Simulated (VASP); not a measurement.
# Ti3N4 at 2 levels of theory: results, times and hardware

The system is a supercell of composition Ti3N4. A relaxation of cell and atoms at the r²SCAN level (7 atoms, 8×8×8 k mesh) took 30 min in VASP, with 1 MPI rank on an AMD EPYC (Zen 5).

Starting cell: 7 atoms, edges of 4.240 Å, angles of 90°, 10.89 Å³ per atom. Relaxations of cell and atoms, run with VASP 6.6.1. Settings: no spin polarisation.
- PBE (plane waves to 600 eV with PAW (N, Ti_sv); 10×10×10 mesh): 3.2 min with 4 MPI ranks on an AMD EPYC 7R13 (Zen 3); relaxed volume 10.24 Å³/atom, no gap
- r²SCAN (plane waves to 660 eV with PAW (N, Ti_sv); 8×8×8 mesh): 30 min with 1 MPI rank on an AMD EPYC (Zen 5); relaxed volume 10.17 Å³/atom, no gap

No cost ratio is given, since the runs differ in hardware and settings. The time of r²SCAN includes a first relaxation with PBE, which took 6.9 min.

Each step of the r²SCAN run was launched with `mpirun -np 1 vasp_std > vasp.out`.

Each time is the wall time of a single run on a host shared with other jobs, which makes it rough. Results belong to these settings; their convergence is not shown here.
